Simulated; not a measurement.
# What PBE and r²SCAN cost for PdB2

The system is a crystal of composition PdB2. A run at the r²SCAN level (6 atoms, 12×12×12 k mesh) needed 30 s, on 1 thread of an Arm Neoverse V2. Every run below took under five minutes.

Cell: 6 atoms, space group R-3m, edges of 7.550 Å, angles of 23.1°, 9.65 Å³ per atom. Single points with forces and stress, computed with an electronic-structure code. Settings: a 12×12×12 k mesh; no spin polarisation. Hardware for each run: 1 thread of an Arm Neoverse V2.
- PBE (plane waves to 420 eV with PAW; also bands on a path, DOS, Bader charges, populations and fields on a grid): 1.7 min; no gap, pressure 0.0 GPa, largest force 0.000 eV/Å
- r²SCAN (plane waves to 500 eV with PAW): 30 s; no gap, pressure −2.0 GPa, largest force 0.233 eV/Å

No cost ratio is given, since the runs differ in settings.

The r²SCAN run was launched with `dft run input.yaml --threads 1 --pin off --max-ram 2560MiB --backend cpu --events-out ev --progress --plain --runs-dir out`.

Times are wall-clock times, each measured once on a host shared with other jobs, which makes it rough. The times of the program are those of a development build of December 2026. The results hold for the settings shown, and need not be converged.
